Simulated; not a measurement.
# C2H7NOSi at 11 levels of theory: results, times and hardware

C2H7NOSi (SMILES C=NC(O)[SiH3]) has 12 atoms, and is taken here as neutral and with spin multiplicity 1. A run at the CCSD(T)/def2-TZVPP level (264 basis functions) needed 2.4 min, on 4 threads of an Intel Xeon Platinum 8488C (Sapphire Rapids). Every run below took under five minutes.

Neighbour distances include: Si–C 1.92 Å, C–O 1.41 Å, C–N 1.26 to 1.43 Å, Si–H 1.48 to 1.49 Å. Single points, run with an electronic-structure code. Hardware for each run: 4 threads of an Intel Xeon Platinum 8488C (Sapphire Rapids).

| Method | Basis | Energy (hartree) | Correlation energy (hartree) | HOMO–LUMO gap (eV) | Dipole (D) | Wall time | Notes |
| --- | --- | --- | --- | --- | --- | --- | --- |
| LDA | def2-TZVPP (264 functions) | −497.04115 | – | 3.85 | – | 2.0 s |  |
| revPBE-D4 | def2-TZVPP (264 functions) | −499.84337 | – | 4.00 | – | 2.3 s |  |
| B97M-V | def2-TZVPP (264 functions) | −499.83187 | – | 4.63 | – | 8.0 s |  |
| r²SCAN-D4 | def2-TZVPP (264 functions) | −499.79637 | – | 4.45 | 1.70 | 4.3 s | also forces |
| HSE06-D4 | def2-TZVPP (264 functions) | −499.56311 | – | 5.64 | – | 3.9 s |  |
| LC-ωPBE | def2-TZVPP (264 functions) | −499.71511 | – | 11.49 | – | 2.9 s |  |
| PBE0-D4 | def2-TZVPP (264 functions) | −499.58119 | – | 6.43 | – | 3.4 s |  |
| PBE-QIDH | def2-TZVPP (264 functions) | −499.45673 | – | – | – | 7.5 s | 9 frozen orbitals |
| MP2 | def2-QZVPP (508 functions) | −499.08678 | −0.96302 | – | – | 36 s | 9 frozen orbitals |
| RPA@PBE | def2-TZVPP (264 functions) | −499.52613 | −1.48410 | – | – | 6.0 s | 9 frozen orbitals |
| CCSD(T) | def2-TZVPP (264 functions) | −499.08563 | −0.98065 | – | – | 2.4 min | 9 frozen orbitals |

At the same numerical settings on the same kind of machine, PBE-QIDH/def2-TZVPP took about 3.8 times as long as LDA/def2-TZVPP, RPA@PBE/def2-TZVPP about 3.1 times and CCSD(T)/def2-TZVPP about 74 times. No ratio to LDA/def2-TZVPP is drawn for r²SCAN-D4/def2-TZVPP or MP2/def2-QZVPP, since the runs differ in settings.

The CCSD(T)/def2-TZVPP run was launched with `dft run in.yaml --threads 4 --pin off --events-out ev --progress --plain --max-ram 10444MiB`.

Times are wall-clock times, each measured once on a host shared with other jobs, which makes it rough. The times of the program are those of a development build of December 2026. Unless noted, its times include a search for a lower state from other starts. The results hold for the settings shown, and need not be converged.
